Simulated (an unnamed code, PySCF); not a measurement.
C4H10FNSi: results and run times by method

C4H10FNSi (SMILES N[Si]1(F)CCCC1) has 17 atoms, and is taken here as neutral and with spin multiplicity 1. A run at the CCSD(T)/def2-SVP level (152 basis functions) needed 48 s in the unnamed code, on 2 threads of an Intel Xeon at 2.7 GHz.

Neighbour distances include: Si–F 1.64 Å, Si–N 1.72 Å, Si–C 1.88 Å, C–C 1.54 to 1.55 Å. Single points, computed with the unnamed code. Hardware for each run: 2 threads of an Intel Xeon at 2.7 GHz.

Method   Basis                       Energy (hartree)  Correlation energy (hartree)  Wall time  Notes
MP2      def2-TZVPP (368 functions)  −601.64672        −1.27022                      19 s       11 frozen orbitals
CCSD(T)  def2-SVP (152 functions)    −601.01172        −1.10975                      48 s       11 frozen orbitals

No cost ratio is given, since the runs differ in settings.

Another geometry was used too. Neighbour distances include: Si–F 1.62 Å, Si–N 1.72 Å, Si–C 1.90 Å, C–C 1.53 Å. NMR calculation with field gradients and fields on a grid, run with PySCF 2.14.0 (with in-house routines). Settings: pcSseg-1 (176 functions); density fitting; PBE0. Result: mean C shielding 164.3 ppm, mean H shielding 30.76 ppm, HOMO–LUMO gap 8.26 eV.

Another geometry was used too. Neighbour distances include: Si–F 1.62 Å, Si–N 1.72 Å, Si–C 1.90 to 1.91 Å, C–C 1.53 Å. Single point, run with the unnamed code. Settings: def2-SVP (152 functions); no search from other starts. r²SCAN-D4 took 3.6 s on 2 threads of an Intel Xeon at 2.7 GHz. Result: energy −602.12200 hartree.

The CCSD(T)/def2-SVP run was launched with:
    dft run input.yaml --threads 2 --pin off --max-ram 5220MiB --events-out events.jsonl --progress --plain --runs-dir runs

Times are wall-clock times, each measured once on a host shared with other jobs, which makes it rough. The times of the unnamed code are those of a development build of December 2026. Unless noted, its times include a search for a lower state from other starts. Results belong to these settings; their convergence is not shown here.
